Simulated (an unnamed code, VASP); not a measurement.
# BiSCl: results and run times by method

The system is a crystal of composition BiSCl. A relaxation of cell and atoms at the r²SCAN+rVV10 level (12 atoms, 4×6×2 k mesh) finished in 3.2 min in the unnamed code, on 4 threads of an Arm Neoverse V1.

Starting cell: 12 atoms, space group Pnma, edges of 7.675, 3.953 and 10.122 Å, angles of 90°, 25.59 Å³ per atom. Relaxation of cell and atoms, run with the unnamed code. Settings: plane waves to 500 eV with PAW; a 4×6×2 k mesh; no spin polarisation. r²SCAN+rVV10 took 3.2 min on 4 threads of an Arm Neoverse V1. Result: relaxed volume 25.71 Å³/atom, gap 2.12 eV.

Another cell: 12 atoms, space group Pnma, edges of 7.676, 3.952 and 10.120 Å, angles of 90°, 25.59 Å³ per atom. Single point with forces and stress, computed with VASP 6.6.1. Settings: plane waves to 520 eV with PAW (Bi_d, Cl, S); a 4×7×3 k mesh; no spin polarisation; PBEsol. Result: gap 1.76 eV, pressure 0.0 GPa, largest force 0.011 eV/Å.

The r²SCAN+rVV10 run was launched with `dft run input.yaml --threads 4 --pin off --max-ram 4608MiB --backend cpu --events-out ev --progress --plain --runs-dir out`.

Each time is the wall time of a single run on a host shared with other jobs, which makes it rough. The unnamed code was a development build of December 2026, and later builds may differ in speed. Gaps are read on the k mesh, which can miss the band edges. Results belong to these settings; their convergence is not shown here.
